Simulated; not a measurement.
# BSiN2H4F at 11 levels of theory: results, times and hardware

BSiN2H4F (SMILES NB1N[SiH]1F) has 9 atoms, and is taken here as neutral and with spin multiplicity 1. A run at the CCSD(T)/def2-TZVPP level (222 basis functions) took 2.1 min, on 2 threads of an Arm Neoverse V2. Every run below took under five minutes.

Neighbour distances include: Si–F 1.60 Å, Si–N 1.72 Å, B–Si 1.91 Å, B–N 1.39 to 1.42 Å. Single points, computed with an electronic-structure code. Each run used 2 threads of an Arm Neoverse V2.

| Method | Basis | Energy (hartree) | Correlation energy (hartree) | HOMO–LUMO gap (eV) | Dipole (D) | Wall time | Notes |
| --- | --- | --- | --- | --- | --- | --- | --- |
| LDA | def2-TZVPP (222 functions) | −523.36194 | – | 5.32 | – | 1.4 s |  |
| revPBE-D4 | def2-TZVPP (222 functions) | −526.20882 | – | 5.41 | – | 2.3 s |  |
| B97M-V | def2-TZVPP (222 functions) | −526.21347 | – | 5.85 | – | 10 s |  |
| r²SCAN-D4 | def2-TZVPP (222 functions) | −526.18797 | – | 5.98 | 2.89 | 5.5 s | also forces |
| HSE06-D4 | def2-TZVPP (222 functions) | −525.93784 | – | 6.64 | – | 4.0 s |  |
| PBE0-D4 | def2-TZVPP (222 functions) | −525.95598 | – | 7.41 | – | 3.5 s |  |
| r²SCANh-D4 | def2-TZVPP (222 functions) | −526.17411 | – | 6.71 | – | 6.0 s |  |
| B2PLYP | def2-TZVPP (222 functions) | −526.04849 | – | – | – | 7.0 s | 9 frozen orbitals |
| MP2 | def2-QZVPP (418 functions) | −525.48329 | −0.94633 | – | – | 27 s | 9 frozen orbitals |
| RPA@PBE | def2-TZVPP (222 functions) | −525.84707 | −1.38905 | – | – | 7.0 s | 9 frozen orbitals |
| CCSD(T) | def2-TZVPP (222 functions) | −525.45231 | −0.93598 | – | – | 2.1 min | 9 frozen orbitals |

With matching settings and hardware, B2PLYP/def2-TZVPP took about 5.2 times as long as LDA/def2-TZVPP, RPA@PBE/def2-TZVPP about 5.2 times and CCSD(T)/def2-TZVPP about 94 times. No ratio to LDA/def2-TZVPP is drawn for r²SCAN-D4/def2-TZVPP or MP2/def2-QZVPP, since the runs differ in settings.

The CCSD(T)/def2-TZVPP run was launched with `dft run in.yaml --threads 2 --pin off --events-out ev --progress --plain --max-ram 4352MiB`.

Times are wall-clock times, each measured once on a host shared with other jobs, which makes it rough. The times of the program are those of a development build of December 2026. Unless noted, its times include a search for a lower state from other starts. The results hold for the settings shown, and need not be converged.
